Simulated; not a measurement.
# What PBE and HSE06 cost for W18S35F

The system is a supercell of composition W18S35F. A run at the HSE06 level (54 atoms, 1×1×1 shifted k mesh) took 68 s, on one NVIDIA H100 GPU and 2 threads of an AMD EPYC 7R13 (Zen 3), building on an earlier run. Every run below took under five minutes.

Cell: 54 atoms, edges of 9.381, 9.381 and 12.165 Å, angles of 90°, 90° and 120°, 17.17 Å³ per atom. Single points with forces, computed with an electronic-structure code. Settings: a 1×1×1 shifted k mesh; spin-polarised; total moment held. Each one ran with one NVIDIA H100 GPU and 2 threads of an AMD EPYC 7R13 (Zen 3).

| Method | Basis | Gap (eV) | Largest force (eV/Å) | Net moment (μB) | Wall time | Notes |
| --- | --- | --- | --- | --- | --- | --- |
| PBE | PAW (an earlier set), 550 eV | 0.40 | 0.019 | 1.00 | 5.7 s |  |
| r²SCAN | PAW (an earlier set), 500 eV | 0.70 | 0.352 | 1.00 | 8.4 s |  |
| HSE06 | PAW (an earlier set), 420 eV | 1.31 | 0.554 | 1.00 | 68 s | started from an earlier run; also populations, field gradients and analysis of states |

No ratio to PBE is drawn for r²SCAN or HSE06, since the runs differ in settings.

Each time is the wall time of a single run on a host shared with other jobs, which makes it rough. Other jobs may have used the GPU too. The program was a development build of December 2026, and later builds may differ in speed. With spin, its times can include a search for a lower state. Gaps lie between the cell's highest filled and lowest empty level on the k mesh. The 1×1×1 mesh is coarse, and a denser one would cost more. Results belong to these settings; their convergence is not shown here.
